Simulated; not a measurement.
# C2F2O at 4 levels of theory: results, times and hardware

C2F2O (SMILES [O-]C(F)=[C]F) has 5 atoms, and is taken here with a charge of −1 and with spin multiplicity 2. A run at the CCSD(T)/def2-SVPD level (109 basis functions) took 48 s, on 2 threads of an Arm Neoverse V1. Every run below took under a minute.

Neighbour distances: C–F 1.44 to 1.46 Å, C–O 1.23 Å, C–C 1.46 Å. Single points, computed with an electronic-structure code. Settings: unrestricted. Each run used 2 threads of an Arm Neoverse V1.
- PBE0 (def2-TZVPD, 194 functions; also forces): 7.8 s; energy −350.86753 hartree
- MP2 (def2-TZVPPD, 194 functions; 5 frozen orbitals): 9.0 s; energy −350.58566 hartree, correlation energy −1.02683 hartree
- CCSD(T) (def2-SVPD, 109 functions; 5 frozen orbitals): 48 s; energy −350.02229 hartree, correlation energy −0.87392 hartree

No ratio to PBE0/def2-TZVPD is drawn for MP2/def2-TZVPPD or CCSD(T)/def2-SVPD, since the runs differ in settings.

Another geometry was used too. Neighbour distances: C–F 1.43 to 1.45 Å, C–O 1.22 Å, C–C 1.42 Å. Single point, run with an electronic-structure code. Settings: def2-SVPD (109 functions); unrestricted; no search from other starts. r²SCAN-D4 took 2.9 s on 2 threads of an Arm Neoverse V1. Result: energy −350.66932 hartree.

The CCSD(T)/def2-SVPD run was launched with `dft run input.yaml --threads 2 --pin off --max-ram 4350MiB --events-out events.jsonl --progress --plain --runs-dir runs`.

Times are wall-clock times, each measured once on a host shared with other jobs, which makes it rough. The times of the program are those of a development build of December 2026. Unless noted, its times include a search for a lower state from other starts. The results hold for the settings shown, and need not be converged.
